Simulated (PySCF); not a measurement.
# The cost of calculations on C3H7BO2

C3H7BO2 (SMILES B1OCCCO1) has 13 atoms, and is taken here as neutral and with spin multiplicity 1. An NMR calculation at the PBE0/pcSseg-2 level (314 basis functions) needed 49 s in PySCF, on 1 thread of an Arm Neoverse V1. Every run below took under a minute.

Neighbour distances include: C–O 1.41 Å, B–O 1.36 Å, C–C 1.52 Å, C–H 1.10 to 1.11 Å. NMR calculation with field gradients, run with PySCF 2.14.0 (with in-house routines). Settings: pcSseg-2 (314 functions); density fitting. PBE0 took 49 s on 1 thread of an Arm Neoverse V1. Result: mean C shielding 130.7 ppm, mean H shielding 27.90 ppm, HOMO–LUMO gap 8.71 eV.

Neighbour distances include: C–O 1.41 Å, B–O 1.36 Å, C–C 1.52 Å, C–H 1.10 to 1.11 Å. NMR calculation, run with PySCF 2.14.0 (with in-house routines). Settings: pcSseg-1 (137 functions); density fitting. LC-ωPBE took 19 s on 1 thread of an Arm Neoverse V1. Result: mean C shielding 138.6 ppm, mean H shielding 28.09 ppm, HOMO–LUMO gap 14.23 eV.

Times are wall-clock times, each measured once on a host shared with other jobs, which makes it rough. The results hold for the settings shown, and need not be converged.
